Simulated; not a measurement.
C4H6FNSe: results and run times by method

C4H6FNSe (SMILES CC(F)[Se]CC#N) has 13 atoms, and is taken here as neutral and with spin multiplicity 3, which need not be its ground state. A run at the PBE0/def2-SVPD level (212 basis functions) needed 17 s, on 2 threads of an Intel Xeon at 2.7 GHz. Every run below took under a minute.

Neighbour distances include: C–Se 1.98 Å, C–F 1.38 Å, C–N 1.16 Å, C–C 1.46 to 1.51 Å. Single point, run with an electronic-structure code. Settings: def2-SVPD (212 functions); unrestricted. PBE0 took 17 s on 2 threads of an Intel Xeon at 2.7 GHz. Result: energy −2710.87606 hartree.

Another geometry was used too. Neighbour distances include: C–Se 1.99 Å, C–F 1.37 Å, C–N 1.14 Å, C–C 1.43 to 1.51 Å. Single point, computed with an electronic-structure code. Settings: def2-SVP (146 functions); unrestricted; no search from other starts. r²SCAN-D4 took 6.6 s on 2 threads of an Intel Xeon at 2.7 GHz. Result: energy −2711.30723 hartree.

The PBE0/def2-SVPD run was launched with:
    dft run input.yaml --threads 2 --pin off --max-ram 5220MiB --events-out events.jsonl --progress --plain --runs-dir runs

Each time is the wall time of a single run on a shared host, where other jobs can slow it. The program was a development build of December 2026, and later builds may differ in speed. Unless noted, its times include a search for a lower state from other starts. The results hold for the settings shown, and need not be converged.
